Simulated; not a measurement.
What LDA and CCSD(T) cost for C10H20

C10H20 (SMILES C=CCCCCCCCC) has 30 atoms, and is taken here as neutral and with spin multiplicity 1. A run at the CCSD(T)/def2-TZVPP level (590 basis functions) finished in 2.9 min, on one NVIDIA H100 GPU and 4 threads of an AMD EPYC 7R13 (Zen 3).

Neighbour distances: C–C 1.33 to 1.53 Å, C–H 1.08 to 1.10 Å. Single points, computed with an electronic-structure code. Hardware for each run: one NVIDIA H100 GPU and 4 threads of an AMD EPYC 7R13 (Zen 3).

Method     Basis                        Energy (hartree)  Correlation energy (hartree)  HOMO–LUMO gap (eV)  Dipole (D)  Wall time  Notes
LDA        def2-TZVPP (590 functions)   −389.49489        –                             5.53                –           1.9 s
BLYP-D4    def2-TZVPP (590 functions)   −393.04528        –                             5.56                –           2.4 s
B97M-V     def2-TZVPP (590 functions)   −393.25558        –                             6.09                –           3.8 s
r²SCAN-D4  def2-TZVPP (590 functions)   −392.99151        –                             6.04                0.58        3.1 s      also forces
HSE06-D4   def2-TZVPP (590 functions)   −392.74024        –                             6.97                –           3.5 s
LC-ωPBE    def2-TZVPP (590 functions)   −392.99359        –                             12.85               –           2.6 s
PBE0-D4    def2-TZVPP (590 functions)   −392.76719        –                             7.76                –           2.9 s
PBE-QIDH   def2-TZVPP (590 functions)   −392.69762        –                             –                   –           4.4 s      10 frozen orbitals
MP2        def2-QZVPP (1170 functions)  −392.30979        −1.83687                      –                   –           19 s       10 frozen orbitals
RPA@PBE    def2-TZVPP (590 functions)   −393.27076        −2.90808                      –                   –           4.2 s      10 frozen orbitals
CCSD(T)    def2-TZVPP (590 functions)   −392.36458        −1.90983                      –                   –           2.9 min    10 frozen orbitals

No ratio to LDA/def2-TZVPP is drawn for the higher levels, because of different settings or a GPU on a shared host.

The CCSD(T)/def2-TZVPP run was launched with:
    dft run in.yaml --threads 4 --pin off --events-out ev --progress --plain --max-ram 46080MiB --backend cuda --devices 0, --max-vram 37GiB

Times are wall-clock times, each measured once on a host shared with other jobs, which makes it rough. Other jobs may have used the GPU too. The times of the program are those of a development build of December 2026. Unless noted, its times include a search for a lower state from other starts. The results hold for the settings shown, and need not be converged.
